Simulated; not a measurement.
How long does CCSD(T) take for C2H6Cl2Se2Ti?

C2H6Cl2Se2Ti (SMILES C[Se][Ti]([Cl])([Cl])[Se]C) has 13 atoms, and is taken here as neutral and with spin multiplicity 1. A run at the CCSD(T)/def2-TZVPP level (390 basis functions) finished in 27 s, on one NVIDIA H100 GPU and 4 threads of an AMD EPYC 7R13 (Zen 3). Every run below took under a minute.

Neighbour distances: Ti–Se 2.39 Å, C–Se 1.96 Å, Ti–Cl 2.18 Å, C–H 1.09 Å. Single points, computed with an electronic-structure code. Each one ran with one NVIDIA H100 GPU and 4 threads of an AMD EPYC 7R13 (Zen 3).

Method     Basis                       Energy (hartree)  Correlation energy (hartree)  HOMO–LUMO gap (eV)  Dipole (D)  Wall time  Notes
LDA        def2-TZVPP (390 functions)  −6640.50455       –                             1.76                –           4.0 s
revPBE-D4  def2-TZVPP (390 functions)  −6652.45001       –                             1.86                –           6.0 s
B97M-V     def2-TZVPP (390 functions)  −6651.76873       –                             2.24                –           4.7 s
r²SCAN-D4  def2-TZVPP (390 functions)  −6652.94553       –                             2.15                2.57        3.9 s      also forces
HSE06-D4   def2-TZVPP (390 functions)  −6651.90265       –                             3.04                –           5.5 s
LC-ωPBE    def2-TZVPP (390 functions)  −6651.91369       –                             8.31                –           7.0 s
PBE0-D4    def2-TZVPP (390 functions)  −6651.92527       –                             3.80                –           4.8 s
B2PLYP     def2-TZVPP (390 functions)  −6651.83839       –                             –                   –           6.0 s      35 frozen orbitals
MP2        def2-QZVPP (705 functions)  −6649.15507       −2.44917                      –                   –           12 s       35 frozen orbitals
RPA@PBE    def2-TZVPP (390 functions)  −6649.14941       −2.72944                      –                   –           4.5 s      35 frozen orbitals
CCSD(T)    def2-TZVPP (390 functions)  −6648.43991       −1.87248                      –                   –           27 s       35 frozen orbitals

No ratio to LDA/def2-TZVPP is drawn for the higher levels, because of different settings or a GPU on a shared host.

The CCSD(T)/def2-TZVPP run was launched with:
    dft run in.yaml --threads 4 --pin off --events-out ev --progress --plain --max-ram 66560MiB --backend cuda --devices 0, --max-vram 37GiB

Each time is the wall time of a single run on a shared host, where other jobs can slow it. Other jobs may have used the GPU too. The program was a development build of December 2026, and later builds may differ in speed. Unless noted, its times include a search for a lower state from other starts. Results belong to these settings; their convergence is not shown here.
